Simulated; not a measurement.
# RhCdF at 2 levels of theory: results, times and hardware

The system is a crystal of composition RhCdF. A run at the r²SCAN level (6 atoms, 12×12×4 k mesh) finished in 4.3 min, on 1 thread of an Arm Neoverse V2.

Cell: 6 atoms, space group P-3m1, edges of 3.074, 3.074 and 12.260 Å, angles of 90°, 90° and 120°, 16.73 Å³ per atom. Single points with forces, stress and populations, run with an electronic-structure code. Settings: a 12×12×4 k mesh; spin-polarised. Each one ran with 1 thread of an Arm Neoverse V2.

| Method | Basis | Gap (eV) | Pressure (GPa) | Largest force (eV/Å) | Net moment (μB) | Wall time | Notes |
| --- | --- | --- | --- | --- | --- | --- | --- |
| PBE | PAW, 420 eV | none | 0.0 | 0.000 | 0.42 | 3.5 min | also bands on a path, DOS, Bader charges and fields on a grid |
| r²SCAN | PAW, 500 eV | none | −3.9 | 0.399 | 0.55 | 4.3 min |  |

No ratio is drawn from the two times, since the runs differ in settings.

The r²SCAN run was launched with `dft run input.yaml --threads 1 --pin off --max-ram 2560MiB --backend cpu --events-out ev --progress --plain --runs-dir out`.

Times are wall-clock times, each measured once on a host shared with other jobs, which makes it rough. The program was a development build of December 2026, and later builds may differ in speed. With spin, its times can include a search for a lower state. Some runs may not have reached the lowest state. The results hold for the settings shown, and need not be converged.
